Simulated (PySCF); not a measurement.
# The cost of calculations on C5H12BNSi2

C5H12BNSi2 (SMILES [SiH3]N([SiH3])BC1C=CC=C1) has 21 atoms, and is taken here as neutral and with spin multiplicity 1. An NMR calculation at the PBE0/6-31G* level (158 basis functions) needed 36 s in PySCF, on 1 thread of an AMD EPYC 7B13 (Zen 3). Every run below took under a minute.

Neighbour distances include: Si–N 1.76 Å, B–N 1.41 Å, C–C 1.35 to 1.49 Å, B–C 1.61 Å. NMR calculation with field gradients and fields on a grid, computed with PySCF 2.14.0 (with in-house routines). Settings: 6-31G* (158 functions); density fitting. PBE0 took 36 s on 1 thread of an AMD EPYC 7B13 (Zen 3). Result: mean C shielding 83.6 ppm, mean H shielding 26.96 ppm, HOMO–LUMO gap 5.93 eV.

Another geometry was used too. Neighbour distances include: Si–N 1.78 Å, B–N 1.45 Å, C–C 1.35 to 1.50 Å, B–C 1.60 Å. Single point, run with PySCF 2.14.0 (with in-house routines). Settings: pcseg-1 (194 functions); density fitting. PBE took 36 s on 1 thread of an AMD EPYC 7B13 (Zen 3). Result: energy −855.60469 hartree, HOMO–LUMO gap 4.05 eV, dipole 1.19 D.

Each time is the wall time of a single run on a shared host, where other jobs can slow it. The results hold for the settings shown, and need not be converged.
